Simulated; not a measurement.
# Timings for Ni2H2: PBE, PBE0 and more

Ni2H2 has 4 atoms, and is taken here as neutral and with spin multiplicity 1. A run at the PBE0-D4/def2-TZVPD level (114 basis functions) took 4.0 s, on 4 threads of an Arm Neoverse V1. Every run below took under ten seconds.

Neighbour distances: Ni–Ni 2.31 Å, Ni–H 1.57 to 1.62 Å. Single points, computed with an electronic-structure code. Settings: def2-TZVPD (114 functions). Each one ran with 4 threads of an Arm Neoverse V1.

| Method | Energy (hartree) | HOMO–LUMO gap (eV) | Wall time | Notes |
| --- | --- | --- | --- | --- |
| PBE-D4 | −3017.33853 | – | 1.4 s | no search from other starts; started from an earlier run |
| r²SCAN-D4 | −3017.74848 | – | 2.4 s | no search from other starts; started from an earlier run |
| PBE0-D4 | −3017.26151 | 2.29 | 4.0 s |  |

No ratio to PBE-D4 is drawn for r²SCAN-D4 or PBE0-D4, because of different settings or a start from an earlier run.

The PBE0-D4 run was launched with `dft run in.yaml --threads 4 --pin off --events-out ev --progress --plain --max-ram 3916MiB`.

Times are wall-clock times, each measured once on a host shared with other jobs, which makes it rough. The program was a development build of December 2026, and later builds may differ in speed. Unless noted, its times include a search for a lower state from other starts. Results belong to these settings; their convergence is not shown here.
